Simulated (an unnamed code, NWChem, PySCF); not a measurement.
# Timings for C2H6OSi: BP86, CCSD(T) and more

C2H6OSi (SMILES C=C[SiH2]O) has 10 atoms, and is taken here as neutral and with spin multiplicity 1. A run at the CCSD(T)/def2-SVP level (90 basis functions) needed 3.9 s in the unnamed code, on 2 threads of an Arm Neoverse V2.

Neighbour distances include: Si–O 1.67 Å, Si–C 1.87 Å, C–C 1.34 Å, Si–H 1.49 to 1.50 Å. Single points, run with the unnamed code. Each run used 2 threads of an Arm Neoverse V2.

| Method | Basis | Energy (hartree) | Correlation energy (hartree) | HOMO–LUMO gap (eV) | Dipole (D) | Wall time | Notes |
| --- | --- | --- | --- | --- | --- | --- | --- |
| PBE0 | def2-TZVPD (211 functions) | −444.32535 | – | 7.32 | 1.54 | 5.4 s | also forces |
| MP2 | def2-TZVPP (219 functions) | −443.81803 | −0.69053 | – | – | 3.3 s | 8 frozen orbitals |
| CCSD(T) | def2-SVP (90 functions) | −443.44936 | −0.61508 | – | – | 3.9 s | 8 frozen orbitals |

No ratio to PBE0/def2-TZVPD is drawn for MP2/def2-TZVPP or CCSD(T)/def2-SVP, since the runs differ in settings.

Another geometry was used too. Neighbour distances include: Si–O 1.65 Å, Si–C 1.86 Å, C–C 1.33 Å, Si–H 1.48 to 1.49 Å. Single points with forces, run with PySCF 2.14.0. Each run used 1 thread of an Intel Xeon at 2.7 GHz.

| Method | Basis | Energy (hartree) | Correlation energy (hartree) | HOMO–LUMO gap (eV) | Dipole (D) | Notes |
| --- | --- | --- | --- | --- | --- | --- |
| BP86 | 6-31G* (72 functions) | −444.53852 | – | 5.53 | 1.69 |  |
| B3LYP | 6-31G* (72 functions) | −444.54230 | – | 7.28 | 1.73 |  |
| MP2 | aug-cc-pVDZ (150 functions) | −443.64704 | −0.58405 | – | – | 8 frozen orbitals |

At the same numerical settings on the same kind of machine, B3LYP/6-31G* took about as long as BP86/6-31G*. No ratio to BP86/6-31G* is drawn for MP2/aug-cc-pVDZ, since the runs differ in settings.

The geometry is the same as just above. Single points with forces, computed with NWChem 7.3.0. Each one ran with 1 thread of an Intel Xeon Platinum 8488C (Sapphire Rapids).

| Method | Basis | Energy (hartree) | HOMO–LUMO gap (eV) | Dipole (D) |
| --- | --- | --- | --- | --- |
| BP86 | 6-31G* (72 functions) | −444.53853 | 5.53 | 1.69 |
| HF | pcseg-1 (90 functions) | −442.98008 | 13.68 | 1.87 |
| PBE0 | pcseg-1 (90 functions) | −444.20087 | 7.58 | 1.69 |

No ratio to BP86/6-31G* is drawn for PBE0/pcseg-1, since the runs differ in settings.

The CCSD(T)/def2-SVP run was launched with `dft run input.yaml --threads 2 --pin off --max-ram 4350MiB --events-out events.jsonl --progress --plain --runs-dir runs`.

Times are wall-clock times, each measured once on a host shared with other jobs, which makes it rough. The unnamed code was a development build of December 2026, and later builds may differ in speed. Unless noted, its times include a search for a lower state from other starts. The results hold for the settings shown, and need not be converged.
